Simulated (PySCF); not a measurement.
# Timings for CeOCl: BLYP, PBE0 and more

CeOCl has 3 atoms, and is taken here as neutral and with spin multiplicity 1. A run at the PBE0 level (65 basis functions) took 1.6 s in PySCF, on 2 threads of an Arm Neoverse V2, building on an earlier run.

Neighbour distances: Ce–Cl 2.65 Å, Ce–O 1.90 Å. Single points with forces, run with PySCF 2.14.0. Settings: Ce lcecp-1-SVP with ECP47, O def2-SVP, Cl def2-SVP (65 functions); density fitting; one f electron in the core, outside the multiplicity; started from an earlier run. Each one ran with 2 threads of an Arm Neoverse V2.

| Method | Energy (hartree) | HOMO–LUMO gap (eV) | Dipole (D) | Wall time |
| --- | --- | --- | --- | --- |
| BLYP | −567.53579 | 2.67 | 7.16 | 1.8 s |
| M06-L | −567.56491 | 3.72 | 7.85 | 2.2 s |
| HF | −566.05926 | 9.61 | 9.04 | 1.0 s |
| PBE0 | −567.33557 | 4.79 | 7.77 | 1.6 s |

No ratio to BLYP is drawn for M06-L or PBE0, because of a start from an earlier run.

The PBE0 run was launched with `OMP_NUM_THREADS=2 python run.py`.

Each time is the wall time of a single run on a shared host, where other jobs can slow it. The results hold for the settings shown, and need not be converged.
